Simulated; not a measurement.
# What HF and r²SCAN cost for C2H5AlLi

C2H5AlLi has 9 atoms, and is taken here with a charge of +1 and with spin multiplicity 1. A run at the r²SCAN-D4/def2-SVP level (80 basis functions) finished in 2.3 s, on 1 thread of an Arm Neoverse V2. Every run below took under ten seconds.

Neighbour distances include: Al–C 1.99 Å, Li–Al 2.68 Å, C–C 1.35 Å, Li–C 2.44 Å. No bond of normal length joins C2H3AlLi, H and H, which come within 0.83 Å. Single points, run with an electronic-structure code. Each one ran with 1 thread of an Arm Neoverse V2.

| Method | Basis | Energy (hartree) | Wall time | Notes |
| --- | --- | --- | --- | --- |
| r²SCAN-D4 | def2-SVP (80 functions) | −328.62933 | 2.3 s | no search from other starts |
| HF | STO-3G (29 functions) | −323.82956 | 0.14 s |  |

No cost ratio is given, since the runs differ in settings.

The r²SCAN-D4/def2-SVP run was launched with `dft run input.yaml --threads 1 --pin off --max-ram 2610MiB --events-out events.jsonl --progress --plain --runs-dir runs`.

Times are wall-clock times, each measured once on a host shared with other jobs, which makes it rough. The times of the program are those of a development build of December 2026. Unless noted, its times include a search for a lower state from other starts. Results belong to these settings; their convergence is not shown here.
